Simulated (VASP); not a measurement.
# What PBEsol and HSE06 cost for K4Mg3ZnF12

The system is a periodic cell of composition K4Mg3ZnF12. A run at the HSE06 level (40 atoms, 1×1×1 shifted k mesh) finished in 17 min in VASP, with 1 MPI rank on an Intel Xeon.

Cell: 40 atoms, edges of 8.015 Å, angles of 90°, 12.87 Å³ per atom. Single points with forces and stress, computed with VASP 6.6.1. Settings: plane waves to 520 eV with PAW (F, K_sv, Mg, Zn); a 1×1×1 shifted k mesh; no spin polarisation; symmetry off.
- PBEsol (also fields on a grid): 13 min with 1 MPI rank on an Intel Xeon Platinum 8259CL (Cascade Lake); gap 6.20 eV, pressure −0.2 GPa, largest force 0.076 eV/Å
- HSE06 (PRECFOCK = Fast): 17 min with 1 MPI rank on an Intel Xeon; gap 8.85 eV, pressure 0.8 GPa, largest force 0.160 eV/Å
- HSE06 (PRECFOCK = Fast): 32 min on one NVIDIA H100 GPU and 1 MPI rank on an AMD EPYC 7R13 (Zen 3); gap 8.83 eV, pressure 1.0 GPa, largest force 0.160 eV/Å

No ratio to PBEsol is drawn for HSE06 (CPU) or HSE06 (GPU), since the runs differ in hardware and settings. The gap is 2.65 eV wider with HSE06 (CPU) than with PBEsol. The times of HSE06 (CPU) and HSE06 (GPU) include a first step with PBE, which took 3.5 min and 3.7 min. A busy host probably lengthened the run of HSE06 (GPU).

Each step of the HSE06 (CPU) run was launched with `mpirun -np 1 vasp_std > vasp.out`.

Each time is the wall time of a single run on a host shared with other jobs, which makes it rough. Other jobs may have used the GPU too. Gaps are read on the k mesh, which can miss the band edges. The 1×1×1 mesh is coarse, and a denser one would cost more. The results hold for the settings shown, and need not be converged.
